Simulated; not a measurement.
# AlH2OF3: results and run times by method

AlH2OF3 (SMILES O.[F][Al]([F])[F]) has 7 atoms, and is taken here as neutral and with spin multiplicity 1. A run at the CCSD(T)/def2-TZVPPD level (242 basis functions) needed 2.3 min, on 4 threads of an Arm Neoverse V1. Every run below took under five minutes.

Neighbour distances: Al–F 1.64 to 1.65 Å, O–H 0.97 Å. No bond of normal length joins H2O and AlF3, which come within 3.87 Å. Single points, computed with an electronic-structure code. Settings: def2-TZVPPD (242 functions). Each run used 4 threads of an Arm Neoverse V1.

| Method | Energy (hartree) | Correlation energy (hartree) | HOMO–LUMO gap (eV) | Wall time | Notes |
| --- | --- | --- | --- | --- | --- |
| PBE-D4 | −618.30208 | – | – | 1.6 s |  |
| r²SCAN-D4 | −618.61688 | – | – | 2.9 s |  |
| B3LYP-D4 | −618.83394 | – | – | 2.2 s |  |
| PBE0-D4 | −618.31922 | – | 7.76 | 2.1 s |  |
| ωB97M-V | −618.69377 | – | – | 6.0 s |  |
| CCSD(T) | −617.81090 | −1.13045 | – | 2.3 min | 9 frozen orbitals |

With matching settings and hardware, r²SCAN-D4 took about 1.8 times as long as PBE-D4, ωB97M-V about 3.8 times and CCSD(T) about 87 times.

The CCSD(T) run was launched with `dft run in.yaml --threads 4 --pin off --events-out ev --progress --plain --max-ram 9574MiB`.

Each time is the wall time of a single run on a shared host, where other jobs can slow it. The program was a development build of December 2026, and later builds may differ in speed. Unless noted, its times include a search for a lower state from other starts. The results hold for the settings shown, and need not be converged.
